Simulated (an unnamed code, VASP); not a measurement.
# HgCd3Se4 at 2 levels of theory: results, times and hardware

The system is a crystal of composition HgCd3Se4. A relaxation of cell and atoms at the r²SCAN+rVV10 level (8 atoms, 6×6×6 k mesh) took 45 min in VASP, with 1 MPI rank on an Intel Xeon.

Starting cell: 8 atoms, space group I-43m, edges of 6.114 Å, angles of 109.5°, 22.00 Å³ per atom. Relaxation of cell and atoms, computed with VASP 6.6.1. Settings: plane waves to 550 eV with PAW (Cd, Hg, Se); a 6×6×6 k mesh; no spin polarisation. r²SCAN+rVV10 took 45 min with 1 MPI rank on an Intel Xeon. Result: relaxed volume 22.61 Å³/atom, no gap.

The time of r²SCAN+rVV10 includes a first relaxation with PBE, which took 7.0 min.

Starting cell: 8 atoms, space group I-43m, edges of 6.618 Å, angles of 109.5°, 27.89 Å³ per atom. Relaxation of cell and atoms, run with the unnamed code. Settings: plane waves to 420 eV with PAW; a 4×4×4 k mesh; no spin polarisation; PBEsol. Result: relaxed volume 22.00 Å³/atom, no gap.

Each step of the r²SCAN+rVV10 run was launched with `mpirun -np 1 vasp_std > vasp.out`.

Each time is the wall time of a single run on a shared host, where other jobs can slow it. Results belong to these settings; their convergence is not shown here.
